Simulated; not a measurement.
# Timings for C2H3GaO: LDA, CCSD(T) and more

C2H3GaO (SMILES O[C]1=[CH][GaH]1) has 7 atoms, and is taken here as neutral and with spin multiplicity 1. A run at the CCSD(T)/def2-TZVPP level (183 basis functions) needed 77 s, on 2 threads of an Arm Neoverse V1.

Neighbour distances include: Ga–C 1.88 to 1.91 Å, C–O 1.34 Å, C–C 1.36 Å, Ga–H 1.53 Å. Single points, computed with an electronic-structure code. Each one ran with 2 threads of an Arm Neoverse V1.

| Method | Basis | Energy (hartree) | Correlation energy (hartree) | HOMO–LUMO gap (eV) | Dipole (D) | Wall time | Notes |
| --- | --- | --- | --- | --- | --- | --- | --- |
| LDA | def2-TZVPP (183 functions) | −2073.79058 | – | 3.86 | – | 1.4 s |  |
| BLYP-D4 | def2-TZVPP (183 functions) | −2078.10601 | – | 3.90 | – | 2.6 s |  |
| B97M-V | def2-TZVPP (183 functions) | −2077.67864 | – | 4.34 | – | 10 s |  |
| r²SCAN-D4 | def2-TZVPP (183 functions) | −2077.97440 | – | 4.49 | 1.78 | 6.0 s | also forces |
| HSE06-D4 | def2-TZVPP (183 functions) | −2077.63384 | – | 5.11 | – | 3.5 s |  |
| PBE0-D4 | def2-TZVPP (183 functions) | −2077.64213 | – | 5.87 | – | 3.3 s |  |
| r²SCANh-D4 | def2-TZVPP (183 functions) | −2077.95345 | – | 5.18 | – | 6.5 s |  |
| PBE-QIDH | def2-TZVPP (183 functions) | −2077.27384 | – | – | – | 6.0 s | 12 frozen orbitals |
| MP2 | def2-QZVPP (350 functions) | −2076.66662 | −1.06374 | – | – | 20 s | 12 frozen orbitals |
| RPA@PBE | def2-TZVPP (183 functions) | −2076.69940 | −1.20724 | – | – | 6.0 s | 12 frozen orbitals |
| CCSD(T) | def2-TZVPP (183 functions) | −2076.37702 | −0.82111 | – | – | 77 s | 12 frozen orbitals |

With matching settings and hardware, PBE-QIDH/def2-TZVPP took about 4.5 times as long as LDA/def2-TZVPP, RPA@PBE/def2-TZVPP about 4.5 times and CCSD(T)/def2-TZVPP about 57 times. No ratio to LDA/def2-TZVPP is drawn for r²SCAN-D4/def2-TZVPP or MP2/def2-QZVPP, since the runs differ in settings.

The CCSD(T)/def2-TZVPP run was launched with `dft run in.yaml --threads 2 --pin off --events-out ev --progress --plain --max-ram 4352MiB`.

Times are wall-clock times, each measured once on a shared host, where other jobs can slow it. The program was a development build of December 2026, and later builds may differ in speed. Unless noted, its times include a search for a lower state from other starts. Results belong to these settings; their convergence is not shown here.
